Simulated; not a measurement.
How long does r²SCAN take for HfBi3O?

The system is a crystal of composition HfBi3O. A run at the r²SCAN level (10 atoms, 8×8×2 k mesh) finished in 1.9 min, on 1 thread of an Arm Neoverse V2. Every run below took under five minutes.

Cell: 10 atoms, space group P4/nmm, edges of 3.632, 3.632 and 19.805 Å, angles of 90°, 26.13 Å³ per atom. Single points with forces and stress, run with an electronic-structure code. Settings: no spin polarisation. Each run used 1 thread of an Arm Neoverse V2.

Method  Basis        k mesh  Gap (eV)  Pressure (GPa)  Largest force (eV/Å)  Wall time
PBE     PAW, 420 eV  6×6×1   none      −0.2            0.332                 16 s
r²SCAN  PAW, 500 eV  8×8×2   none      −1.5            0.319                 1.9 min

No cost ratio is given, since the runs differ in settings.

The r²SCAN run was launched with:
    dft run input.yaml --threads 1 --pin off --max-ram 2560MiB --backend cpu --events-out ev --progress --plain --runs-dir out

Each time is the wall time of a single run on a shared host, where other jobs can slow it. The program was a development build of December 2026, and later builds may differ in speed. Results belong to these settings; their convergence is not shown here.
